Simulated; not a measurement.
# PtCl4 at 7 levels of theory: results, times and hardware

PtCl4 (SMILES [Cl][Pt-2]([Cl])([Cl])[Cl]) has 5 atoms, and is taken here with a charge of −2 and with spin multiplicity 1. A run at the PBE0-D4/def2-SVPD level (143 basis functions) took 4.0 s, on 4 threads of an Intel Xeon at 2.5 GHz (Skylake/Cascade Lake). Every run below took under a minute.

Neighbour distances: Pt–Cl 2.33 Å. Single points, run with an electronic-structure code. Settings: core potential. Each run used 4 threads of an Intel Xeon at 2.5 GHz (Skylake/Cascade Lake).

| Method | Basis | Energy (hartree) | Wall time | Notes |
| --- | --- | --- | --- | --- |
| LDA | def2-TZVPPD | −1954.34368 | 11 s |  |
| PBE-D4 | def2-TZVPPD | −1959.73691 | 25 s |  |
| r²SCAN-D4 | def2-TZVPPD | −1960.36882 | 33 s |  |
| B3LYP-D4 | def2-TZVPPD | −1960.54532 | 11 s |  |
| PBE0-D4 | def2-SVPD (143 functions) | −1959.20380 | 4.0 s |  |
| ωB97M-V | def2-TZVPPD | −1960.25195 | 20 s |  |
| B2PLYP | def2-TZVPPD | −1959.77218 | 17 s | 20 frozen orbitals |

With matching settings and hardware, r²SCAN-D4/def2-TZVPPD took about 1.3 times as long as PBE-D4/def2-TZVPPD, ωB97M-V/def2-TZVPPD about 0.78 times and B2PLYP/def2-TZVPPD about 0.67 times. A ratio under one can come from fewer iterations or a quieter host. No ratio to PBE-D4/def2-TZVPPD is drawn for PBE0-D4/def2-SVPD, since the runs differ in settings.

The PBE0-D4/def2-SVPD run was launched with `dft run input.yaml --threads 4 --pin off --max-ram 10240MiB --backend cpu --events-out ev --progress --plain --runs-dir out`.

Each time is the wall time of a single run on a shared host, where other jobs can slow it. The program was a development build of December 2026, and later builds may differ in speed. Unless noted, its times include a search for a lower state from other starts. The results hold for the settings shown, and need not be converged.
